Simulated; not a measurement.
# Timings for C3H5ClO2: BLYP, CCSD(T) and more

C3H5ClO2 (SMILES CC1OC(Cl)O1) has 11 atoms, and is taken here as neutral and with spin multiplicity 1. A run at the CCSD(T)/def2-TZVPP level (267 basis functions) took 5.0 min, on 4 threads of an Arm Neoverse V1.

Neighbour distances: C–Cl 1.81 Å, C–O 1.39 to 1.43 Å, C–C 1.49 Å, C–H 1.09 to 1.10 Å. Single points, computed with an electronic-structure code. Each run used 4 threads of an Arm Neoverse V1.

| Method | Basis | Energy (hartree) | Correlation energy (hartree) | HOMO–LUMO gap (eV) | Dipole (D) | Wall time | Notes |
| --- | --- | --- | --- | --- | --- | --- | --- |
| BLYP-D4 | def2-TZVPP (267 functions) | −728.00154 | – | 6.46 | – | 2.5 s |  |
| revPBE-D4 | def2-TZVPP (267 functions) | −727.93093 | – | 6.52 | – | 2.5 s |  |
| B97M-V | def2-TZVPP (267 functions) | −727.90486 | – | 7.25 | – | 11 s |  |
| r²SCAN-D4 | def2-TZVPP (267 functions) | −727.89696 | – | 7.10 | 2.79 | 5.5 s | also forces |
| HSE06-D4 | def2-TZVPP (267 functions) | −727.60447 | – | 8.27 | – | 3.8 s |  |
| PBE0-D4 | def2-TZVPP (267 functions) | −727.62583 | – | 9.06 | – | 3.5 s |  |
| r²SCANh-D4 | def2-TZVPP (267 functions) | −727.88056 | – | 8.05 | – | 6.0 s |  |
| PBE-QIDH | def2-TZVPP (267 functions) | −727.49506 | – | – | – | 7.0 s | 10 frozen orbitals |
| MP2 | def2-QZVPP (505 functions) | −727.09238 | −1.24149 | – | – | 28 s | 10 frozen orbitals |
| RPA@PBE | def2-TZVPP (267 functions) | −727.58141 | −1.82728 | – | – | 6.0 s | 10 frozen orbitals |
| CCSD(T) | def2-TZVPP (267 functions) | −727.06700 | −1.24087 | – | – | 5.0 min | 10 frozen orbitals |

With matching settings and hardware, PBE-QIDH/def2-TZVPP took about 2.8 times as long as BLYP-D4/def2-TZVPP, RPA@PBE/def2-TZVPP about 2.4 times and CCSD(T)/def2-TZVPP about 120 times. No ratio to BLYP-D4/def2-TZVPP is drawn for r²SCAN-D4/def2-TZVPP or MP2/def2-QZVPP, since the runs differ in settings.

The CCSD(T)/def2-TZVPP run was launched with `dft run in.yaml --threads 4 --pin off --events-out ev --progress --plain --max-ram 10444MiB`.

Each time is the wall time of a single run on a host shared with other jobs, which makes it rough. The program was a development build of December 2026, and later builds may differ in speed. Unless noted, its times include a search for a lower state from other starts. The results hold for the settings shown, and need not be converged.
